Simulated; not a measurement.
# The cost of calculations on C2H6O2W

C2H6O2W has 11 atoms, and is taken here with a charge of −1 and with spin multiplicity 2. A run at the PBE0-D4/def2-TZVPD level (251 basis functions) needed 4.5 s, on 4 threads of an Intel Xeon 6975P-C (Granite Rapids), building on an earlier run. Every run below took under ten seconds.

Neighbour distances: W–O 1.70 Å, W–C 2.11 Å, C–H 1.10 Å. Single points, computed with an electronic-structure code. Settings: def2-TZVPD (251 functions); unrestricted; no search from other starts; core potential; started from an earlier run. Each run used 4 threads of an Intel Xeon 6975P-C (Granite Rapids).
- PBE-D4: 3.5 s; energy −297.39748 hartree
- r²SCAN-D4: 4.8 s; energy −297.52790 hartree
- PBE0-D4: 4.5 s; energy −297.33761 hartree

No ratio to PBE-D4 is drawn for r²SCAN-D4 or PBE0-D4, because of a start from an earlier run. The highest filled level lies above zero in at least one run, where the extra charge is then held only by the finite basis.

The PBE0-D4 run was launched with `dft run in.yaml --threads 4 --pin off --events-out ev --progress --plain --max-ram 3916MiB`.

Each time is the wall time of a single run on a host shared with other jobs, which makes it rough. The program was a development build of December 2026, and later builds may differ in speed. The results hold for the settings shown, and need not be converged.
